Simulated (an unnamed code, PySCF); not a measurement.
# How long does CCSD(T) take for C3H6BClO?

C3H6BClO (SMILES C=COB(C)Cl) has 12 atoms, and is taken here as neutral and with spin multiplicity 1. A run at the CCSD(T)/def2-SVP level (118 basis functions) finished in 21 s in the unnamed code, on 2 threads of an Intel Xeon at 2.7 GHz.

Neighbour distances include: B–Cl 1.78 Å, C–O 1.36 Å, B–O 1.35 Å, C–C 1.33 Å. Single points, run with the unnamed code. Each one ran with 2 threads of an Intel Xeon at 2.7 GHz.
- MP2 (def2-TZVPP, 281 functions; 10 frozen orbitals): 14 s; energy −677.33466 hartree, correlation energy −1.01524 hartree
- CCSD(T) (def2-SVP, 118 functions; 10 frozen orbitals): 21 s; energy −676.80419 hartree, correlation energy −0.88685 hartree

No ratio is drawn from the two times, since the runs differ in settings.

Another geometry was used too. Neighbour distances include: B–Cl 1.76 Å, C–O 1.36 Å, B–O 1.33 Å, C–C 1.32 Å. NMR calculation with field gradients, computed with PySCF 2.14.0 (with in-house routines). Settings: pcSseg-1 (139 functions); density fitting; PBE0. Result: mean C shielding 98.1 ppm, mean H shielding 28.39 ppm, HOMO–LUMO gap 7.13 eV.

Another geometry was used too. Neighbour distances include: B–Cl 1.74 Å, C–O 1.36 Å, B–O 1.34 Å, C–C 1.32 Å. Single point, run with the unnamed code. Settings: def2-SVP (118 functions); no search from other starts. r²SCAN-D4 took 3.3 s on 2 threads of an Intel Xeon at 2.7 GHz. Result: energy −677.81398 hartree.

The CCSD(T)/def2-SVP run was launched with `dft run input.yaml --threads 2 --pin off --max-ram 4350MiB --events-out events.jsonl --progress --plain --runs-dir runs`.

Each time is the wall time of a single run on a host shared with other jobs, which makes it rough. The times of the unnamed code are those of a development build of December 2026. Unless noted, its times include a search for a lower state from other starts. The results hold for the settings shown, and need not be converged.
